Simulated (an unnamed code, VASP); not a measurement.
# Timings for Cr3: r²SCAN

The system is a slab of composition Cr3. A run at the r²SCAN level (3 atoms, 16×16×1 k mesh) finished in 2.3 min in the unnamed code, on 2 threads of an AMD EPYC 9R45 (Zen 5).

Starting cell: 3 atoms, edges of 2.849, 2.849 and 15.849 Å, angles of 90°. Relaxation of the atoms, run with VASP 6.6.1. Further output: populations. Settings: plane waves to 520 eV with PAW (Cr_pv); a 14×14×1 k mesh; spin-polarised PBE. Result: no gap, net moment 4.48 μB.

Another structure of this composition: 3 atoms, edges of 2.450, 2.450 and 20.002 Å, angles of 90°, 90° and 109.5°. Single point with forces, stress and fields on a grid, run with the unnamed code. Settings: plane waves to 500 eV with PAW; a 16×16×1 k mesh; spin-polarised. r²SCAN took 2.3 min on 2 threads of an AMD EPYC 9R45 (Zen 5). Result: no gap, largest force 0.006 eV/Å.

The r²SCAN run was launched with `dft run input.yaml --threads 2 --pin off --max-ram 6144MiB --backend cpu --events-out ev --progress --plain --runs-dir out`.

Times are wall-clock times, each measured once on a shared host, where other jobs can slow it. The unnamed code was a development build of December 2026, and later builds may differ in speed. With spin, its times can include a search for a lower state. Some runs may not have reached the lowest state. The results hold for the settings shown, and need not be converged.
